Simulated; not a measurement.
Timings for CH4GaN: PBE, CCSD(T) and more

CH4GaN has 7 atoms, and is taken here with a charge of +1 and with spin multiplicity 2. A run at the CCSD(T)/def2-TZVPP level (166 basis functions) needed 2.0 min, on 2 threads of an AMD EPYC 7B13 (Zen 3). Every run below took under five minutes.

Neighbour distances: Ga–N 1.87 Å, C–N 1.45 Å, N–H 1.01 Å, C–H 1.10 Å. Single points, run with an electronic-structure code. Settings: unrestricted. Each run used 2 threads of an AMD EPYC 7B13 (Zen 3).

Method     Basis                       Energy (hartree)  Correlation energy (hartree)  Wall time  Notes
PBE-D4     def2-TZVPP (166 functions)  −2019.44246       –                             7.0 s
r²SCAN-D4  def2-TZVPP (166 functions)  −2019.78131       –                             15 s
B3LYP-D4   def2-TZVPP (166 functions)  −2019.91417       –                             16 s
PBE0-D4    def2-TZVPP (166 functions)  −2019.48539       –                             19 s
ωB97M-V    def2-TZVPP (166 functions)  −2019.69879       –                             35 s
B2PLYP     def2-TZVPP (166 functions)  −2019.40241       –                             17 s       11 frozen orbitals
MP2        def2-QZVPP (323 functions)  −2018.52572       −0.80684                      85 s       11 frozen orbitals
CCSD(T)    def2-TZVPP (166 functions)  −2018.25995       −0.58576                      2.0 min    11 frozen orbitals

No ratio to PBE-D4/def2-TZVPP is drawn for the higher levels, because of different settings or searches for a lower state.

The CCSD(T)/def2-TZVPP run was launched with:
    dft run in.yaml --threads 2 --pin off --events-out ev --progress --plain --max-ram 4352MiB

Times are wall-clock times, each measured once on a shared host, where other jobs can slow it. The program was a development build of December 2026, and later builds may differ in speed. Unless noted, its times include a search for a lower state from other starts. Results belong to these settings; their convergence is not shown here.
